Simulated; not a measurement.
# Timings for GePO: PBE, CCSDT(Q) and more

GePO has 3 atoms, and is taken here as neutral and with spin multiplicity 4, which need not be its ground state. A run at the CCSDT(Q)/cc-pVTZ level (107 basis functions) took 82 s, on one NVIDIA H100 GPU and 2 threads of an AMD EPYC 7R13 (Zen 3). Every run below took under five minutes.

Neighbour distances: Ge–O 1.78 Å, P–O 1.60 Å. Single points, computed with an electronic-structure code.

| Method | Basis | Energy (hartree) | Correlation energy (hartree) | Wall time | Hardware | Notes |
| --- | --- | --- | --- | --- | --- | --- |
| PBE | cc-pVTZ (107 functions) | −2493.05075 | – | 6.0 s | 1 × NVIDIA H100 + 2 threads, AMD EPYC 7R13 (Zen 3) | unrestricted |
| r²SCAN | cc-pVTZ (107 functions) | −2493.52452 | – | 4.2 s | 1 × NVIDIA H100 + 2 threads, AMD EPYC 7R13 (Zen 3) | unrestricted |
| HF | cc-pVTZ (107 functions) | −2491.03508 | – | 2.7 s | 1 thread, AMD EPYC 7R13 (Zen 3) | unrestricted |
| B3LYP | cc-pVTZ (107 functions) | −2493.66194 | – | 8.0 s | 1 × NVIDIA H100 + 2 threads, AMD EPYC 7R13 (Zen 3) | unrestricted |
| PBE0 | cc-pVTZ (107 functions) | −2493.12453 | – | 4.4 s | 1 × NVIDIA H100 + 2 threads, AMD EPYC 7R13 (Zen 3) | unrestricted |
| ωB97M-V | cc-pVTZ (107 functions) | −2493.44579 | – | 6.5 s | 1 × NVIDIA H100 + 2 threads, AMD EPYC 7R13 (Zen 3) | unrestricted |
| B2PLYP | cc-pVTZ (107 functions) | −2493.02005 | – | 5.5 s | 1 × NVIDIA H100 + 2 threads, AMD EPYC 7R13 (Zen 3) | 20 frozen orbitals; unrestricted |
| MP2 | STO-3G (32 functions) | −2462.50421 | −0.08297 | 0.87 s | 1 thread, Arm Neoverse V1 | 20 frozen orbitals; restricted open-shell |
| RPA@PBE | cc-pVTZ (107 functions) | −2491.66861 | −0.69189 | 13 s | 1 × NVIDIA H100 + 2 threads, AMD EPYC 7R13 (Zen 3) | 20 frozen orbitals; unrestricted |
| CCSD(T) | cc-pVTZ (107 functions) | −2491.47740 | −0.44231 | 4.4 s | 1 × NVIDIA H100 + 2 threads, AMD EPYC 7R13 (Zen 3) | 20 frozen orbitals; unrestricted |
| CCSDT(Q) | cc-pVTZ (107 functions) | −2491.47958 | −0.44450 | 82 s | 1 × NVIDIA H100 + 2 threads, AMD EPYC 7R13 (Zen 3) | 20 frozen orbitals; unrestricted |
| full CI | STO-3G (32 functions) | −2462.52817 | – | 2.4 s | 1 thread, Arm Neoverse V1 | 20 frozen orbitals; restricted open-shell; also forces |

No ratio to PBE/cc-pVTZ is drawn for the higher levels, because of different hardware or settings or searches for a lower state. CCSDT(Q)/cc-pVTZ lies 2.18 millihartree below CCSD(T)/cc-pVTZ.

The CCSDT(Q)/cc-pVTZ run was launched with `dft run in.yaml --threads 2 --pin off --events-out ev --progress --plain --max-ram 24576MiB --backend cuda --devices 0, --max-vram 18GiB`.

Each time is the wall time of a single run on a shared host, where other jobs can slow it. Other jobs may have used the GPU too. The program was a development build of December 2026, and later builds may differ in speed. Unless noted, its times include a search for a lower state from other starts. Results belong to these settings; their convergence is not shown here.
